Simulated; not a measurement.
BH2OCl3 at 3 levels of theory: results, times and hardware

BH2OCl3 has 7 atoms, and is taken here with a charge of −1 and with spin multiplicity 2. A run at the PBE0-D4/def2-TZVPD level (233 basis functions) needed 31 s, on 4 threads of an Intel Xeon at 2.5 GHz, building on an earlier run. Every run below took under a minute.

Neighbour distances: B–Cl 1.79 to 1.83 Å, B–O 1.68 Å, O–H 0.98 Å. Single points, computed with an electronic-structure code. Settings: def2-TZVPD (233 functions); unrestricted; no search from other starts; started from an earlier run. Each one ran with 4 threads of an Intel Xeon at 2.5 GHz.

Method     Energy (hartree)  Wall time
PBE-D4     −1481.42208       22 s
r²SCAN-D4  −1481.95253       35 s
PBE0-D4    −1481.53310       31 s

No ratio to PBE-D4 is drawn for r²SCAN-D4 or PBE0-D4, because of a start from an earlier run. The highest filled level lies above zero in at least one run, where the extra charge is then held only by the finite basis.

The PBE0-D4 run was launched with:
    dft run in.yaml --threads 4 --pin off --events-out ev --progress --plain --max-ram 3916MiB

Times are wall-clock times, each measured once on a host shared with other jobs, which makes it rough. The times of the program are those of a development build of December 2026. Results belong to these settings; their convergence is not shown here.
